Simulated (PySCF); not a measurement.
# C8H9F3 at 2 levels of theory: results, times and hardware

C8H9F3 (SMILES FC(F)(F)C1=CC2CCC1C2) has 20 atoms, and is taken here as neutral and with spin multiplicity 1. An NMR calculation at the PBE0/pcSseg-1 level (232 basis functions) took 20 s in PySCF, on 2 threads of an AMD EPYC 9R45 (Zen 5). Every run below took under a minute.

Neighbour distances: C–F 1.33 to 1.34 Å, C–C 1.34 to 1.56 Å, C–H 1.09 to 1.10 Å. NMR calculations, computed with PySCF 2.14.0 (with in-house routines). Settings: density fitting. Each run used 2 threads of an AMD EPYC 9R45 (Zen 5).
- PBE0 (pcSseg-1, 232 functions; also field gradients and fields on a grid): 20 s; mean C shielding 107.1 ppm, mean H shielding 29.00 ppm, HOMO–LUMO gap 7.13 eV
- mPW1PW91 (pcSseg-2, 522 functions): 58 s; mean C shielding 103.4 ppm, mean H shielding 28.93 ppm, HOMO–LUMO gap 7.05 eV

No ratio is drawn from the two times, since the runs differ in settings.

Times are wall-clock times, each measured once on a host shared with other jobs, which makes it rough. The results hold for the settings shown, and need not be converged.
